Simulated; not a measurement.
# How long does r²SCAN take for LiCu2B2H8O8Cl2?

The system is a periodic cell of composition LiCu2B2H8O8Cl2. A run at the r²SCAN level (23 atoms, 5×5×6 k mesh) needed 68 s, on 2 threads of an Arm Neoverse V2. Every run below took under five minutes.

Cell: 23 atoms, space group P-4, edges of 6.418, 6.418 and 5.398 Å, angles of 90°, 9.67 Å³ per atom. Single points with forces, stress, populations and field gradients, run with an electronic-structure code. Settings: a 5×5×6 k mesh; no spin polarisation. Each one ran with 2 threads of an Arm Neoverse V2.
- PBE (plane waves to 420 eV with PAW; also fields on a grid): 40 s; no gap, pressure 0.2 GPa, largest force 0.194 eV/Å
- r²SCAN (plane waves to 500 eV with PAW): 68 s; no gap, pressure −3.3 GPa, largest force 0.638 eV/Å

No cost ratio is given, since the runs differ in settings.

The r²SCAN run was launched with `dft run input.yaml --threads 2 --pin off --max-ram 5120MiB --backend cpu --events-out ev --progress --plain --runs-dir out`.

Times are wall-clock times, each measured once on a shared host, where other jobs can slow it. The times of the program are those of a development build of December 2026. Results belong to these settings; their convergence is not shown here.
